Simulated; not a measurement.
Timings for GaBSiNH7: LDA, CCSD(T) and more

GaBSiNH7 (SMILES [NH2][GaH][BH][SiH3]) has 11 atoms, and is taken here as neutral and with spin multiplicity 1. A run at the CCSD(T)/def2-TZVPP level (250 basis functions) needed 2.8 min, on 4 threads of an Arm Neoverse V1. Every run below took under five minutes.

Neighbour distances include: Ga–N 1.82 Å, Ga–B 2.07 Å, B–Si 2.00 Å, Ga–H 1.57 Å. Single points, computed with an electronic-structure code. Each run used 4 threads of an Arm Neoverse V1.

Method     Basis                       Energy (hartree)  Correlation energy (hartree)  HOMO–LUMO gap (eV)  Dipole (D)  Wall time  Notes
LDA        def2-TZVPP (250 functions)  −2293.18387       –                             2.32                –           1.9 s
revPBE-D4  def2-TZVPP (250 functions)  −2297.96120       –                             2.40                –           2.3 s
B97M-V     def2-TZVPP (250 functions)  −2297.72776       –                             2.85                –           11 s
r²SCAN-D4  def2-TZVPP (250 functions)  −2298.07870       –                             2.89                0.93        4.9 s      also forces
HSE06-D4   def2-TZVPP (250 functions)  −2297.67756       –                             3.80                –           3.8 s
PBE0-D4    def2-TZVPP (250 functions)  −2297.69073       –                             4.58                –           3.4 s
ωB97X-V    def2-TZVPP (250 functions)  −2297.92192       –                             9.12                –           9.0 s
B2PLYP     def2-TZVPP (250 functions)  −2297.60354       –                             –                   –           6.5 s      16 frozen orbitals
MP2        def2-QZVPP (483 functions)  −2296.41077       −0.95192                      –                   –           26 s       16 frozen orbitals
RPA@PBE    def2-TZVPP (250 functions)  −2296.50372       −1.16796                      –                   –           6.0 s      16 frozen orbitals
CCSD(T)    def2-TZVPP (250 functions)  −2296.15169       −0.74630                      –                   –           2.8 min    16 frozen orbitals

On like hardware and at like settings, B2PLYP/def2-TZVPP took about 3.4 times as long as LDA/def2-TZVPP, RPA@PBE/def2-TZVPP about 3.1 times and CCSD(T)/def2-TZVPP about 85 times. No ratio to LDA/def2-TZVPP is drawn for r²SCAN-D4/def2-TZVPP or MP2/def2-QZVPP, since the runs differ in settings.

The CCSD(T)/def2-TZVPP run was launched with:
    dft run in.yaml --threads 4 --pin off --events-out ev --progress --plain --max-ram 10444MiB

Times are wall-clock times, each measured once on a shared host, where other jobs can slow it. The program was a development build of December 2026, and later builds may differ in speed. Unless noted, its times include a search for a lower state from other starts. The results hold for the settings shown, and need not be converged.
